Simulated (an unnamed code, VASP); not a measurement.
# RhSe: results and run times by method

The system is a periodic cell of composition RhSe. A relaxation of cell and atoms at the r²SCAN level (2 atoms, 12×12×12 k mesh) finished in 2.3 min in the unnamed code, on 1 thread of an Intel Xeon at 2.5 GHz (Skylake/Cascade Lake).

Starting cell: 2 atoms, edges of 3.664 Å, angles of 60.7°, 17.66 Å³ per atom. Relaxation of cell and atoms, run with the unnamed code. Settings: plane waves to 500 eV with PAW; a 12×12×12 k mesh; no spin polarisation. r²SCAN took 2.3 min on 1 thread of an Intel Xeon at 2.5 GHz (Skylake/Cascade Lake). Result: relaxed volume 17.03 Å³/atom, no gap.

Starting cell: 2 atoms, space group R-3m, edges of 3.470 Å, angles of 65.3°, 16.48 Å³ per atom. Relaxation of cell and atoms, computed with VASP 6.6.1. Settings: plane waves to 500 eV with PAW (Rh_pv, Se); a 12×12×12 k mesh; no spin polarisation; PBEsol, with 1 MPI rank on an AMD EPYC 7R13 (Zen 3). Result: relaxed volume 16.53 Å³/atom, no gap.

A busy host probably lengthened the run of PBEsol.

The r²SCAN run was launched with `dft run input.yaml --threads 1 --pin off --max-ram 2560MiB --backend cpu --events-out ev --progress --plain --runs-dir out`.

Each time is the wall time of a single run on a host shared with other jobs, which makes it rough. The unnamed code was a development build of December 2026, and later builds may differ in speed. The results hold for the settings shown, and need not be converged.
